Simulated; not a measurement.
# Timings for GeSi2H2S: HF and r²SCAN

GeSi2H2S has 6 atoms, and is taken here as neutral and with spin multiplicity 1. A run at the r²SCAN-D4/def2-SVP level (96 basis functions) needed 6.3 s, on 1 thread of an Intel Xeon at 2.5 GHz (Skylake/Cascade Lake). Every run below took under ten seconds.

Neighbour distances include: Ge–S 2.16 Å, Ge–Si 2.42 Å, Si–S 2.37 Å, Si–Si 2.27 Å. Single points, run with an electronic-structure code. Hardware for each run: 1 thread of an Intel Xeon at 2.5 GHz (Skylake/Cascade Lake).

| Method | Basis | Energy (hartree) | Wall time | Notes |
| --- | --- | --- | --- | --- |
| r²SCAN-D4 | def2-SVP (96 functions) | −3054.70567 | 6.3 s | no search from other starts |
| HF | STO-3G (47 functions) | −3017.20821 | 2.4 s |  |

No cost ratio is given, since the runs differ in settings. A busy host probably lengthened the run of HF/STO-3G.

The r²SCAN-D4/def2-SVP run was launched with `dft run input.yaml --threads 1 --pin off --max-ram 2610MiB --events-out events.jsonl --progress --plain --runs-dir runs`.

Each time is the wall time of a single run on a host shared with other jobs, which makes it rough. The times of the program are those of a development build of December 2026. Unless noted, its times include a search for a lower state from other starts. The results hold for the settings shown, and need not be converged.
